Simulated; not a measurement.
# The cost of calculations on PH2SeS

PH2SeS (SMILES [S][PH2+][Se-]) has 5 atoms, and is taken here as neutral and with spin multiplicity 2. A run at the r²SCAN-D4/def2-SVP level (78 basis functions) finished in 2.1 s, on 1 thread of an Intel Xeon 6975P-C (Granite Rapids). Every run below took under ten seconds.

Neighbour distances: P–Se 2.13 Å, P–S 1.97 Å, P–H 1.40 Å. Single points, run with an electronic-structure code. Settings: unrestricted. Each run used 1 thread of an Intel Xeon 6975P-C (Granite Rapids).

| Method | Basis | Energy (hartree) | Wall time | Notes |
| --- | --- | --- | --- | --- |
| r²SCAN-D4 | def2-SVP (78 functions) | −3141.70752 | 2.1 s | no search from other starts |
| HF | STO-3G (38 functions) | −3104.73791 | 1.4 s |  |

No ratio is drawn from the two times, since the runs differ in settings.

The r²SCAN-D4/def2-SVP run was launched with `dft run input.yaml --threads 1 --pin off --max-ram 2610MiB --events-out events.jsonl --progress --plain --runs-dir runs`.

Times are wall-clock times, each measured once on a shared host, where other jobs can slow it. The times of the program are those of a development build of December 2026. Unless noted, its times include a search for a lower state from other starts. The results hold for the settings shown, and need not be converged.
